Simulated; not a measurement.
# The cost of calculations on CdSi63C63

The system is a supercell of composition CdSi63C63 with a charge of +2 per cell. A run at the HSE06 level (127 atoms, 1×1×1 shifted k mesh) took 75 s, on one NVIDIA H100 GPU and 4 threads of an AMD EPYC 7R13 (Zen 3), building on an earlier run. Every run below took under five minutes.

Cell: 127 atoms, edges of 12.388 Å, angles of 60°, 10.58 Å³ per atom. Single points with forces, run with an electronic-structure code. Settings: spin-polarised; total moment held. Each one ran with one NVIDIA H100 GPU and 4 threads of an AMD EPYC 7R13 (Zen 3).
- PBE (plane waves to 420 eV with PAW (an earlier set); 2×2×2 shifted mesh; started from an earlier run; also populations, field gradients and analysis of states): 29 s; no gap, largest force 0.206 eV/Å, net moment 2.00 μB
- r²SCAN (plane waves to 500 eV with PAW (an earlier set); 2×2×2 shifted mesh): 17 s; gap 0.28 eV, largest force 0.171 eV/Å, net moment 2.00 μB
- HSE06 (plane waves to 420 eV with PAW (an earlier set); 1×1×1 shifted mesh; started from an earlier run; also populations, field gradients and analysis of states): 75 s; largest force 0.354 eV/Å

No ratio to PBE is drawn for r²SCAN or HSE06, since the runs differ in settings. At one k point in this cell, the results of HSE06 may be off.

Each time is the wall time of a single run on a shared host, where other jobs can slow it. Other jobs may have used the GPU too. The times of the program are those of a development build of December 2026. With spin, its times can include a search for a lower state. Gaps lie between the cell's highest filled and lowest empty level on the k mesh. Results belong to these settings; their convergence is not shown here.
